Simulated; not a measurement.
# The cost of calculations on Na3PS4

The system is a crystal of composition Na3PS4. A relaxation of cell and atoms at the r²SCAN+rVV10 level (8 atoms, 8×8×8 k mesh) took 81 s, on 4 threads of an Arm Neoverse V1.

Starting cell: 8 atoms, space group R-3m, edges of 14.806 Å, angles of 13.5°, 19.20 Å³ per atom. Relaxation of cell and atoms, run with an electronic-structure code. Settings: plane waves to 500 eV with PAW; an 8×8×8 k mesh; no spin polarisation. r²SCAN+rVV10 took 81 s on 4 threads of an Arm Neoverse V1. Result: relaxed volume 19.31 Å³/atom, no gap.

Starting cell: 8 atoms, space group R-3m, edges of 12.909 Å, angles of 17.4°, 20.95 Å³ per atom. Relaxation of cell and atoms, computed with an electronic-structure code. Settings: plane waves to 420 eV with PAW; a 6×6×6 k mesh; no spin polarisation. PBEsol took 33 s on 4 threads of an Arm Neoverse V1. Result: relaxed volume 19.20 Å³/atom, no gap.

The r²SCAN+rVV10 run was launched with `dft run input.yaml --threads 4 --pin off --max-ram 4608MiB --backend cpu --events-out ev --progress --plain --runs-dir out`.

Each time is the wall time of a single run on a shared host, where other jobs can slow it. The program was a development build of December 2026, and later builds may differ in speed. Results belong to these settings; their convergence is not shown here.
